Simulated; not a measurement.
# Timings for LiAlSi2H3: HF and r²SCAN

LiAlSi2H3 (SMILES [Li][Si]=[Si+][AlH3-]) has 7 atoms, and is taken here as neutral and with spin multiplicity 2. A run at the r²SCAN-D4/def2-SVP level (78 basis functions) finished in 12 s, on 1 thread of an Arm Neoverse V1.

Neighbour distances: Si–Si 2.18 Å, Al–Si 2.49 Å, Li–Si 2.47 Å, Al–H 1.59 to 1.60 Å. Single points, run with an electronic-structure code. Settings: unrestricted. Each one ran with 1 thread of an Arm Neoverse V1.

| Method | Basis | Energy (hartree) | Wall time | Notes |
| --- | --- | --- | --- | --- |
| r²SCAN-D4 | def2-SVP (78 functions) | −830.27704 | 12 s | no search from other starts |
| HF | STO-3G (35 functions) | −819.13749 | 4.2 s |  |

No cost ratio is given, since the runs differ in settings. ⟨S²⟩ of the unrestricted determinant reaches 1.53, against 0.75 for a pure spin state.

The r²SCAN-D4/def2-SVP run was launched with `dft run input.yaml --threads 1 --pin off --max-ram 2610MiB --events-out events.jsonl --progress --plain --runs-dir runs`.

Times are wall-clock times, each measured once on a host shared with other jobs, which makes it rough. The program was a development build of December 2026, and later builds may differ in speed. Unless noted, its times include a search for a lower state from other starts. Results belong to these settings; their convergence is not shown here.
